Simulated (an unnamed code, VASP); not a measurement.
# MnOBr at 2 levels of theory: results, times and hardware

The system is a crystal of composition MnOBr. A run at the r²SCAN+U level (6 atoms, 6×6×3 k mesh) took 15 min in VASP, with 1 MPI rank on an AMD EPYC 7R13 (Zen 3).

Starting cell: 6 atoms, space group Pmmn, edges of 3.877, 3.244 and 8.391 Å, angles of 90°, 17.59 Å³ per atom. Relaxation of cell and atoms, run with the unnamed code. Further output: DOS, Bader charges, populations and fields on a grid. Settings: plane waves to 420 eV with fully relativistic PAW; a 5×6×2 k mesh; noncollinear spin; started from an earlier run; PBE+SOC on 2 threads of an Arm Neoverse V1. Result: relaxed volume 20.03 Å³/atom, no gap.

Another cell: 6 atoms, space group Pmmn, edges of 3.787, 3.391 and 8.453 Å, angles of 90°, 18.09 Å³ per atom. Single point with forces, stress and populations, run with VASP 6.6.1. Settings: plane waves to 660 eV with PAW (Br, Mn_pv, O); a 6×6×3 k mesh; spin-polarised. r²SCAN+U (U = 6.82 eV on Mn) took 15 min with 1 MPI rank on an AMD EPYC 7R13 (Zen 3). Result: no gap, pressure 7.2 GPa, largest force 0.932 eV/Å.

The forces show that the atoms are well away from equilibrium. The time of r²SCAN+U includes a first step with PBE, which took 3.5 min.

Each step of the r²SCAN+U run was launched with `mpirun -np 1 vasp_std > vasp.out`.

Each time is the wall time of a single run on a shared host, where other jobs can slow it. The results hold for the settings shown, and need not be converged.
